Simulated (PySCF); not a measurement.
How long does PBE0 take for C6H6ClN?

C6H6ClN (SMILES Nc1cccc(Cl)c1) has 14 atoms, and is taken here as neutral and with spin multiplicity 1. An NMR calculation at the PBE0/pcSseg-2 level (379 basis functions) finished in 65 s in PySCF, on 1 thread of an Arm Neoverse V2.

Neighbour distances include: C–Cl 1.73 Å, C–N 1.38 Å, C–C 1.38 to 1.40 Å, N–H 1.01 Å. NMR calculations, run with PySCF 2.14.0 (with in-house routines). Settings: pcSseg-2 (379 functions); density fitting. Each run used 1 thread of an Arm Neoverse V2.

Method   Mean C shielding (ppm)  Mean H shielding (ppm)  HOMO–LUMO gap (eV)  Wall time  Notes
KT3      58.3                    26.09                   4.01                80 s
B97-2    52.0                    25.94                   5.55                59 s
PBE0     49.9                    25.78                   5.82                65 s       also field gradients
ωB97X-D  48.2                    25.88                   9.27                79 s

With matching settings and hardware, ωB97X-D took about as long as KT3. No ratio to KT3 is drawn for PBE0, since the runs differ in settings.

Each time is the wall time of a single run on a host shared with other jobs, which makes it rough. Results belong to these settings; their convergence is not shown here.
